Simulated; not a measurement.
What PBE and PBE0 cost for C10H9ClOs

C10H9ClOs has 21 atoms, and is taken here with a charge of +2 and with spin multiplicity 1. A run at the PBE0-D4/def2-TZVP level (441 basis functions) took 8.0 s, on one NVIDIA H100 GPU and 2 threads of an AMD EPYC 7R13 (Zen 3), building on an earlier run. Every run below took under ten seconds.

Neighbour distances include: Os–Cl 2.70 Å, Os–C 2.10 to 2.27 Å, C–Cl 1.72 Å, C–C 1.42 to 1.47 Å. Single points, computed with an electronic-structure code. Settings: def2-TZVP (441 functions); no search from other starts; density fitting; core potential; started from an earlier run. Hardware for each run: one NVIDIA H100 GPU and 2 threads of an AMD EPYC 7R13 (Zen 3).

Method   Energy (hartree)  HOMO–LUMO gap (eV)  Wall time
PBE-D4   −936.27881        1.48                5.5 s
PBE0-D4  −936.28369        3.45                8.0 s

No cost ratio is given, because of a start from an earlier run.

The PBE0-D4 run was launched with:
    dft run in.yaml --threads 2 --pin off --events-out ev --progress --plain --max-ram 32768MiB --backend cuda --devices 0, --max-vram 18GiB

Each time is the wall time of a single run on a shared host, where other jobs can slow it. Other jobs may have used the GPU too. The program was a development build of December 2026, and later builds may differ in speed. Results belong to these settings; their convergence is not shown here.
